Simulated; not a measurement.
# Cd13H30Te13: results and run times by method

Cd13H30Te13 has 56 atoms, and is taken here with a charge of −1 and with spin multiplicity 2. A run at the PBE0-D4/def2-TZVP level (1350 basis functions) took 36 s, on one NVIDIA H100 GPU and 11 threads of an AMD EPYC 7R13 (Zen 3). Every run below took under a minute.

Neighbour distances: Cd–Te 2.81 to 3.52 Å, Cd–Cd 3.34 Å, Te–H 1.68 to 1.70 Å, Cd–H 1.68 to 2.08 Å. Single points, computed with an electronic-structure code. Settings: def2-TZVP (1350 functions); unrestricted; no search from other starts; density fitting; core potential. Hardware for each run: one NVIDIA H100 GPU and 11 threads of an AMD EPYC 7R13 (Zen 3).
- LDA (started from an earlier run): 13 s; energy −5674.76890 hartree
- PBE-D4 (started from an earlier run): 17 s; energy −5683.76760 hartree
- PBE0-D4: 36 s; energy −5683.89372 hartree

No ratio to PBE-D4 is drawn for PBE0-D4, since the runs differ in settings.

The PBE0-D4 run was launched with `dft run in.yaml --threads 11 --pin off --events-out ev --progress --plain --max-ram 110592MiB --backend cuda --devices 0, --max-vram 75GiB`.

Times are wall-clock times, each measured once on a host shared with other jobs, which makes it rough. The times of the program are those of a development build of December 2026. Results belong to these settings; their convergence is not shown here.
